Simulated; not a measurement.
# How long does r²SCAN take for SnSi2HF?

SnSi2HF (SMILES F[SiH]=[Si]=[Sn]) has 5 atoms, and is taken here as neutral and with spin multiplicity 1. A run at the r²SCAN-D4/def2-SVP level (81 basis functions) needed 1.3 s, on 2 threads of an Intel Xeon Platinum 8259CL (Cascade Lake).

Neighbour distances: Sn–Si 2.33 Å, Si–Si 2.20 Å, Si–F 1.64 Å, Si–H 1.47 Å. Single points, run with an electronic-structure code. Hardware for each run: 2 threads of an Intel Xeon Platinum 8259CL (Cascade Lake).

| Method | Basis | Energy (hartree) | HOMO–LUMO gap (eV) | Wall time | Notes |
| --- | --- | --- | --- | --- | --- |
| r²SCAN-D4 | def2-SVP (81 functions) | −893.42585 | 1.17 | 1.3 s | no search from other starts; core potential |
| HF | STO-3G (51 functions) | −6632.90986 | – | 0.93 s |  |

No ratio is drawn from the two times, since the runs differ in settings.

The r²SCAN-D4/def2-SVP run was launched with `dft run input.yaml --threads 2 --pin off --max-ram 4350MiB --events-out events.jsonl --progress --plain --runs-dir runs`.

Each time is the wall time of a single run on a host shared with other jobs, which makes it rough. The program was a development build of December 2026, and later builds may differ in speed. Unless noted, its times include a search for a lower state from other starts. Results belong to these settings; their convergence is not shown here.
